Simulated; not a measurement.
Be3Se2 at 9 levels of theory: results, times and hardware

Be3Se2 has 5 atoms, and is taken here as neutral and with spin multiplicity 3, which need not be its ground state. A run at the RPA@PBE/def2-TZVP level (153 basis functions) took 4.8 s, on 4 threads of an Arm Neoverse V1, building on an earlier run. Every run below took under ten seconds.

Neighbour distances: Be–Se 2.03 to 2.07 Å, Be–Be 2.18 to 2.23 Å. Single points, run with an electronic-structure code. Settings: unrestricted; no search from other starts. Each one ran with 4 threads of an Arm Neoverse V1.

Method     Basis                      Energy (hartree)  Correlation energy (hartree)  Wall time  Notes
BLYP-D4    def2-TZVP (153 functions)  −4847.45970       –                             3.9 s      started from an earlier run
PBE-D4     def2-TZVP (153 functions)  −4846.59676       –                             3.2 s      started from an earlier run
r²SCAN-D4  def2-TZVP (153 functions)  −4847.35946       –                             9.5 s      started from an earlier run
HF         6-31G (81 functions)       −4842.91763       –                             1.6 s
B3LYP-D4   def2-TZVP (153 functions)  −4847.48707       –                             5.5 s      started from an earlier run
HSE06-D4   def2-TZVP (153 functions)  −4846.76515       –                             5.5 s      started from an earlier run
PBE0-D4    def2-TZVP (153 functions)  −4846.76268       –                             6.5 s      started from an earlier run
MP2        def2-TZVP (153 functions)  −4844.36978       −0.71039                      3.4 s      18 frozen orbitals; started from an earlier run
RPA@PBE    def2-TZVP (153 functions)  −4844.75797       −1.15381                      4.8 s      18 frozen orbitals; started from an earlier run

No ratio to PBE-D4/def2-TZVP is drawn for the higher levels, because of a start from an earlier run.

The RPA@PBE/def2-TZVP run was launched with:
    dft run in.yaml --threads 4 --pin off --events-out ev --progress --plain --max-ram 3916MiB

Times are wall-clock times, each measured once on a host shared with other jobs, which makes it rough. The times of the program are those of a development build of December 2026. The results hold for the settings shown, and need not be converged.
